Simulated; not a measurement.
RuZn14O16: results and run times by method

The system is a supercell of composition RuZn14O16 with a charge of −1 per cell. A run at the HSE06 level (31 atoms, 1×1×1 shifted k mesh) took 2.2 min, on 8 threads of an Intel Xeon Platinum 8488C (Sapphire Rapids), building on an earlier run. Every run below took under five minutes.

Cell: 31 atoms, edges of 6.560, 6.560 and 10.588 Å, angles of 90°, 90° and 120°, 12.73 Å³ per atom. Single points with forces, computed with an electronic-structure code. Settings: a 1×1×1 shifted k mesh; spin-polarised; total moment held. Each one ran with 8 threads of an Intel Xeon Platinum 8488C (Sapphire Rapids).

Method  Basis                         Gap (eV)  Largest force (eV/Å)  Net moment (μB)  Wall time  Notes
LDA     PAW (an earlier set), 420 eV  0.23      0.491                 1.00             7.9 s
PBE     PAW (an earlier set), 550 eV  0.50      0.031                 1.00             12 s
r²SCAN  PAW (an earlier set), 500 eV  1.15      0.269                 1.00             33 s
HSE06   PAW (an earlier set), 420 eV  2.51      0.541                 1.00             2.2 min    started from an earlier run; also populations, field gradients and analysis of states

No ratio to PBE is drawn for r²SCAN or HSE06, since the runs differ in settings. From LDA to HSE06 the gap goes from 0.23 to 2.51 eV. At one k point in this cell, the results of HSE06 may be off.

The HSE06 run was launched with:
    dft run input.yaml --threads 8 --pin off --max-ram 19783MiB --backend cpu --events-out ev --progress --plain --runs-dir out

Times are wall-clock times, each measured once on a shared host, where other jobs can slow it. The program was a development build of December 2026, and later builds may differ in speed. With spin, its times can include a search for a lower state. Gaps lie between the cell's highest filled and lowest empty level on the k mesh. The 1×1×1 mesh is coarse, and a denser one would cost more. Results belong to these settings; their convergence is not shown here.
